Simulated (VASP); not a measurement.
# How long does r²SCAN take for HfZrGe4?

The system is a crystal of composition HfZrGe4. A run at the r²SCAN level (6 atoms, 12×12×6 k mesh) needed 23 min in VASP, with 1 MPI rank on an AMD EPYC (Zen 5).

Cell: 6 atoms, space group P6/mmm, edges of 4.392, 4.392 and 6.901 Å, angles of 90°, 90° and 120°, 19.21 Å³ per atom. Single points with forces and stress, run with VASP 6.6.1. Settings: a 12×12×6 k mesh; no spin polarisation.
- PBE (plane waves to 500 eV with PAW (Ge_d, Hf_pv, Zr_sv)): 4.3 min with 1 MPI rank on an Intel Xeon; no gap, pressure −0.1 GPa, largest force 0.009 eV/Å
- r²SCAN (plane waves to 550 eV with PAW (Ge_d, Hf_pv, Zr_sv)): 23 min with 1 MPI rank on an AMD EPYC (Zen 5); no gap, pressure −2.7 GPa, largest force 0.038 eV/Å

No ratio is drawn from the two times, since the runs differ in hardware and settings. The time of r²SCAN includes a first step with PBE, which took 5.7 min.

Each step of the r²SCAN run was launched with `mpirun -np 1 vasp_std > vasp.out`.

Times are wall-clock times, each measured once on a host shared with other jobs, which makes it rough. Results belong to these settings; their convergence is not shown here.
